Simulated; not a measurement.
BGe at 13 levels of theory: results, times and hardware

BGe has 2 atoms, and is taken here as neutral and with spin multiplicity 6, which need not be its ground state. A run at the full CI/cc-pVDZ level (41 basis functions) needed 2.7 min, on 1 thread of an Arm Neoverse N1. Every run below took under five minutes.

Neighbour distances: B–Ge 1.98 Å. Single points, run with an electronic-structure code.

Method          Basis                       Energy (hartree)  Correlation energy (hartree)  Wall time  Hardware                                            Notes
PBE             aug-cc-pVDZ (59 functions)  −2101.15483       –                             1.6 s      1 thread, AMD EPYC 7R13 (Zen 3)                     unrestricted
r²SCAN          aug-cc-pVDZ (59 functions)  −2101.49359       –                             3.2 s      1 thread, AMD EPYC 7R13 (Zen 3)                     unrestricted
HF              aug-cc-pVDZ (59 functions)  −2099.79673       –                             1.0 s      1 thread, AMD EPYC 7R13 (Zen 3)                     unrestricted
B3LYP           aug-cc-pVDZ (59 functions)  −2101.54737       –                             2.4 s      1 thread, AMD EPYC 7R13 (Zen 3)                     unrestricted
PBE0            aug-cc-pVDZ (59 functions)  −2101.21638       –                             2.4 s      1 thread, AMD EPYC 7R13 (Zen 3)                     unrestricted
ωB97M-V         aug-cc-pVDZ (59 functions)  −2101.37610       –                             6.5 s      1 thread, AMD EPYC 7R13 (Zen 3)                     unrestricted
B2PLYP          aug-cc-pVDZ (59 functions)  −2101.06013       –                             2.4 s      1 thread, AMD EPYC 7R13 (Zen 3)                     15 frozen orbitals; unrestricted
RPA@PBE         aug-cc-pVDZ (59 functions)  −2099.95623       −0.18120                      2.2 s      1 thread, AMD EPYC 7R13 (Zen 3)                     15 frozen orbitals; unrestricted
SC-NEVPT2(5,9)  cc-pVDZ (41 functions)      −2099.87010       –                             6.0 s      1 thread, Arm Neoverse N1                           frozen core; restricted open-shell; also forces
CCSD(T)         aug-cc-pVDZ (59 functions)  −2099.89554       −0.09881                      2.8 s      1 thread, AMD EPYC 7R13 (Zen 3)                     15 frozen orbitals; unrestricted
CCSDT(Q)        aug-cc-pVDZ (59 functions)  −2099.89682       −0.10010                      14 s       1 thread, AMD EPYC 7R13 (Zen 3)                     15 frozen orbitals; unrestricted
CCSDTQ          aug-cc-pVDZ (59 functions)  −2099.89686       −0.10013                      11 s       1 × NVIDIA H100 + 5 threads, AMD EPYC 7R13 (Zen 3)  15 frozen orbitals; unrestricted
full CI         cc-pVDZ (41 functions)      −2099.89114       –                             2.7 min    1 thread, Arm Neoverse N1                           15 frozen orbitals; restricted open-shell

No ratio to PBE/aug-cc-pVDZ is drawn for the higher levels, because of different hardware or settings or searches for a lower state. CCSDTQ/aug-cc-pVDZ lies 1.32 millihartree below CCSD(T)/aug-cc-pVDZ.

The full CI/cc-pVDZ run was launched with:
    dft run in.yaml --threads 1 --pin off --events-out ev --progress --plain --max-ram 2393MiB

Each time is the wall time of a single run on a shared host, where other jobs can slow it. The times of the program are those of a development build of December 2026. Unless noted, its times include a search for a lower state from other starts. The results hold for the settings shown, and need not be converged.
